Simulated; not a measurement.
# How long does HSE06 take for InGa3N4?

The system is a crystal of composition InGa3N4. A run at the HSE06 level (8 atoms, 4×4×4 k mesh) finished in 36 s, on 4 threads of an Intel Xeon 6975P-C (Granite Rapids). Every run below took under a minute.

Cell: 8 atoms, space group P-43m, edges of 4.623 Å, angles of 90°, 12.35 Å³ per atom. Single points with forces and stress, run with an electronic-structure code. Settings: no spin polarisation.
- PBE (plane waves to 420 eV with PAW; 6×6×6 mesh; also bands on a path): 2.6 s on 4 threads of an Intel Xeon 6975P-C (Granite Rapids); gap 1.01 eV, pressure 5.5 GPa, largest force 0.013 eV/Å
- r²SCAN (plane waves to 500 eV with PAW; 4×4×4 mesh): 5.9 s on 2 threads of an Arm Neoverse V1; gap 1.37 eV, pressure 0.0 GPa, largest force 0.001 eV/Å
- HSE06 (plane waves to 420 eV with PAW; 4×4×4 mesh; also bands on a path): 36 s on 4 threads of an Intel Xeon 6975P-C (Granite Rapids); gap 2.14 eV, pressure −0.5 GPa, largest force 0.122 eV/Å
- PBE0 (plane waves to 420 eV with PAW; 4×4×4 mesh; also bands on a path): 33 s on 4 threads of an Intel Xeon 6975P-C (Granite Rapids); gap 2.81 eV, pressure −0.7 GPa, largest force 0.124 eV/Å

No ratio to PBE is drawn for r²SCAN, HSE06 or PBE0, since the runs differ in hardware or settings.

Starting cell: 8 atoms, space group P-43m, edges of 4.673 Å, angles of 90°, 12.76 Å³ per atom. Relaxation of cell and atoms, run with an electronic-structure code. Settings: plane waves to 500 eV with PAW; a 6×6×6 k mesh; no spin polarisation. r²SCAN took 11 s on 4 threads of an Intel Xeon 6975P-C (Granite Rapids). Result: relaxed volume 12.35 Å³/atom, gap 1.37 eV.

The HSE06 run was launched with `dft run input.yaml --threads 4 --pin off --max-ram 6451MiB --backend cpu --events-out ev --progress --plain --runs-dir out`.

Times are wall-clock times, each measured once on a host shared with other jobs, which makes it rough. The times of the program are those of a development build of December 2026. Gaps are read on the k mesh, which can miss the band edges. The results hold for the settings shown, and need not be converged.
